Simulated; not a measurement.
# Ga12O19: results and run times by method

The system is a supercell of composition Ga12O19 with a charge of −2 per cell. A run at the HSE06 level (31 atoms, 1×1×1 shifted k mesh) took 8.7 s, on 8 threads of an AMD EPYC 9R45 (Zen 5).

Cell: 31 atoms, edges of 9.250, 5.877 and 6.416 Å, angles of 103.3°, 103.9° and 90°, 10.61 Å³ per atom. Single points with forces, run with an electronic-structure code. Settings: no spin polarisation. Each one ran with 8 threads of an AMD EPYC 9R45 (Zen 5).

| Method | Basis | k mesh | Gap (eV) | Largest force (eV/Å) | Wall time |
| --- | --- | --- | --- | --- | --- |
| LDA | PAW (an earlier set), 420 eV | 1×1×1 shifted | 3.02 | 0.329 | 0.84 s |
| PBE | PAW (an earlier set), 420 eV | 2×2×2 shifted | 2.41 | 0.062 | 1.8 s |
| r²SCAN | PAW (an earlier set), 500 eV | 1×1×1 shifted | 3.66 | 0.273 | 1.6 s |
| HSE06 | PAW (an earlier set), 420 eV | 1×1×1 shifted | 4.87 | 0.329 | 8.7 s |

No ratio to PBE is drawn for r²SCAN or HSE06, since the runs differ in settings. The gap is 1.85 eV wider with HSE06 than with LDA. At one k point in this cell, the results of HSE06 may be off.

The HSE06 run was launched with `dft run input.yaml --threads 8 --pin off --max-ram 18841MiB --backend cpu --events-out ev --progress --plain --runs-dir out`.

Each time is the wall time of a single run on a shared host, where other jobs can slow it. The times of the program are those of a development build of December 2026. Gaps lie between the cell's highest filled and lowest empty level on the k mesh. The 1×1×1 mesh is coarse, and a denser one would cost more. The results hold for the settings shown, and need not be converged.
